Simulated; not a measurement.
# What PBE and CCSD(T) cost for BSiH3Cl

BSiH3Cl has 6 atoms, and is taken here as neutral and with spin multiplicity 2. A run at the CCSD(T)/def2-TZVPP level (157 basis functions) finished in 60 s, on 2 threads of an Arm Neoverse V2. Every run below took under five minutes.

Neighbour distances: B–Cl 1.88 Å, B–Si 1.83 Å, Cl–H 1.31 Å, Si–H 1.48 to 1.49 Å. Single points, computed with an electronic-structure code. Settings: def2-TZVPP (157 functions); unrestricted. Hardware for each run: 2 threads of an Arm Neoverse V2.
- PBE-D4: 3.2 s; energy −775.82319 hartree
- r²SCAN-D4: 8.0 s; energy −776.12599 hartree
- B3LYP-D4: 4.7 s; energy −776.24398 hartree
- PBE0-D4: 4.7 s; energy −775.88884 hartree
- ωB97M-V: 15 s; energy −776.12102 hartree
- CCSD(T) (11 frozen orbitals): 60 s; energy −775.18282 hartree, correlation energy −0.46961 hartree

No ratio to PBE-D4 is drawn for the higher levels, because of different settings or searches for a lower state. ⟨S²⟩ of the unrestricted determinant reaches 1.18, against 0.75 for a pure spin state. The T1 diagnostic reaches 0.050, so coupled cluster is less dependable here than usual.

The CCSD(T) run was launched with `dft run in.yaml --threads 2 --pin off --events-out ev --progress --plain --max-ram 4352MiB`.

Each time is the wall time of a single run on a host shared with other jobs, which makes it rough. The times of the program are those of a development build of December 2026. Unless noted, its times include a search for a lower state from other starts. Results belong to these settings; their convergence is not shown here.
